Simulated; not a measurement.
# Timings for CaGaBH2: PBE0 and CCSD(T)

CaGaBH2 has 5 atoms, and is taken here as neutral and with spin multiplicity 3, which need not be its ground state. A run at the CCSD(T)/def2-TZVPP level (143 basis functions) needed 2.2 min, on 2 threads of an Arm Neoverse V1. Every run below took under five minutes.

Neighbour distances include: Ca–Ga 3.20 Å, Ga–B 2.18 Å, Ca–B 2.46 Å, Ca–H 2.28 Å. Single points, computed with an electronic-structure code. Settings: unrestricted. Each one ran with 2 threads of an Arm Neoverse V1.
- PBE0 (def2-TZVPD, 145 functions; also forces): 11 s; energy −2627.95842 hartree, dipole 3.84 D
- CCSD(T) (def2-TZVPP, 143 functions; 15 frozen orbitals): 2.2 min; energy −2626.36623 hartree, correlation energy −0.56368 hartree

No ratio is drawn from the two times, since the runs differ in settings.

The CCSD(T)/def2-TZVPP run was launched with `dft run input.yaml --threads 2 --pin off --max-ram 4350MiB --events-out events.jsonl --progress --plain --runs-dir runs`.

Each time is the wall time of a single run on a shared host, where other jobs can slow it. The program was a development build of December 2026, and later builds may differ in speed. Unless noted, its times include a search for a lower state from other starts. The results hold for the settings shown, and need not be converged.
